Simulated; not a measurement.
Zn32PS31: results and run times by method

The system is a supercell of composition Zn32PS31 with a charge of +1 per cell. A run at the HSE06 level (64 atoms, 1×1×1 shifted k mesh) needed 71 s, on one NVIDIA GB300 GPU and 8 threads of an Arm Neoverse V2.

Cell: 64 atoms, edges of 10.713 Å, angles of 90°, 19.21 Å³ per atom. Single points with forces, populations and analysis of states, run with an electronic-structure code. Settings: a 1×1×1 shifted k mesh; spin-polarised; symmetry off.

Method  Basis        Gap (eV)  Largest force (eV/Å)  Net moment (μB)  Wall time  Hardware
LDA     PAW, 420 eV  0.15      0.028                 2.00             51 s       1 × NVIDIA H100 + 2 threads, AMD EPYC 7R13 (Zen 3)
PBE     PAW, 420 eV  0.19      0.012                 2.00             26 s       1 × NVIDIA H100 + 2 threads, AMD EPYC 7R13 (Zen 3)
r²SCAN  PAW, 500 eV  0.28      0.123                 2.00             35 s       1 × NVIDIA H100 + 2 threads, AMD EPYC 7R13 (Zen 3)
HSE06   PAW, 420 eV  –         0.539                 –                71 s       1 × NVIDIA GB300 + 8 threads, Arm Neoverse V2
PBE0    PAW, 420 eV  –         0.600                 –                2.7 min    1 × NVIDIA H100 + 2 threads, AMD EPYC 7R13 (Zen 3)

No ratio to PBE is drawn for r²SCAN, HSE06 or PBE0, because of different hardware or settings or searches for a lower state. At one k point in this cell, the results of HSE06 and PBE0 may be off.

The HSE06 run was launched with:
    dft run in.yaml --threads 8 --pin off --max-ram 118750MiB --runs-dir r --events-out ev --progress --plain --backend cuda --devices 0,

Each time is the wall time of a single run on a shared host, where other jobs can slow it. Other jobs may have used the GPU too. The program was a development build of December 2026, and later builds may differ in speed. With spin, its times can include a search for a lower state. Gaps lie between the cell's highest filled and lowest empty level on the k mesh. The results hold for the settings shown, and need not be converged.
